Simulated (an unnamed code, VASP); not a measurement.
# Timings for As: PBEsol, HSE06 and more

The system is a crystal of composition As. A run at the HSE06 level (4 atoms, 6×6×4 k mesh) took 55 s in the unnamed code, on 4 threads of an Arm Neoverse V2.

Cell: 4 atoms, space group Cmce, edges of 5.745, 5.745 and 4.298 Å, angles of 90°, 90° and 142.1°, 21.76 Å³ per atom. Single points with forces and stress, computed with the unnamed code. Settings: no spin polarisation.
- PBEsol (plane waves to 420 eV with PAW (an earlier set); 4×4×4 mesh): 2.4 s on 2 threads of an Intel Xeon at 2.3 GHz; gap 0.43 eV, pressure −0.1 GPa, largest force 0.032 eV/Å
- r²SCAN (plane waves to 500 eV with PAW (an earlier set); 12×12×10 mesh): 50 s on 2 threads of an Intel Xeon Platinum 8175M (Skylake); no gap, pressure 1.7 GPa, largest force 0.344 eV/Å
- HSE06 (plane waves to 420 eV with PAW (an earlier set); 6×6×4 mesh): 55 s on 4 threads of an Arm Neoverse V2; gap 0.11 eV, pressure 0.6 GPa, largest force 0.362 eV/Å

No ratio to PBEsol is drawn for r²SCAN or HSE06, since the runs differ in hardware and settings.

Starting cell: 4 atoms, space group Cmce, edges of 5.853, 4.512 and 5.853 Å, angles of 90°, 36.7° and 90°, 23.06 Å³ per atom. Relaxation of cell and atoms, computed with VASP 6.6.1. Settings: plane waves to 600 eV with PAW (As); a 6×6×6 k mesh; no spin polarisation; r²SCAN. Result: relaxed volume 24.52 Å³/atom.

r²SCAN includes a first step with PBE.

The HSE06 run was launched with `dft run input.yaml --threads 4 --pin off --max-ram 10240MiB --backend cpu --events-out ev --progress --plain --runs-dir out`.

Times are wall-clock times, each measured once on a host shared with other jobs, which makes it rough. The unnamed code was a development build of December 2026, and later builds may differ in speed. Gaps are read on the k mesh, which can miss the band edges. Results belong to these settings; their convergence is not shown here.
